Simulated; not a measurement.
# The cost of calculations on Ta2NbN3

The system is a crystal of composition Ta2NbN3. A run at the r²SCAN level (6 atoms, 12×12×4 k mesh) finished in 15 s, on 1 thread of an Intel Xeon Platinum 8488C (Sapphire Rapids). Every run below took under a minute.

Starting cell: 6 atoms, space group P-6m2, edges of 3.749, 3.749 and 7.065 Å, angles of 90°, 90° and 120°, 14.34 Å³ per atom. Relaxation of cell and atoms, run with an electronic-structure code. Settings: plane waves to 420 eV with PAW; a 4×4×2 k mesh; no spin polarisation. PBE took 31 s on 1 thread of an Intel Xeon Platinum 8488C (Sapphire Rapids). Result: relaxed volume 12.79 Å³/atom, no gap.

Another cell: 6 atoms, space group P-6m2, edges of 2.954, 2.954 and 8.682 Å, angles of 90°, 90° and 120°, 10.93 Å³ per atom. Single point with forces and stress, computed with an electronic-structure code. Settings: plane waves to 500 eV with PAW; a 12×12×4 k mesh; no spin polarisation. r²SCAN took 15 s on 1 thread of an Intel Xeon Platinum 8488C (Sapphire Rapids). Result: no gap, pressure −4.2 GPa, largest force 0.070 eV/Å.

The r²SCAN run was launched with `dft run input.yaml --threads 1 --pin off --max-ram 2560MiB --backend cpu --events-out ev --progress --plain --runs-dir out`.

Each time is the wall time of a single run on a host shared with other jobs, which makes it rough. The program was a development build of December 2026, and later builds may differ in speed. The 4×4×2 mesh is coarse, and a denser one would cost more. The results hold for the settings shown, and need not be converged.
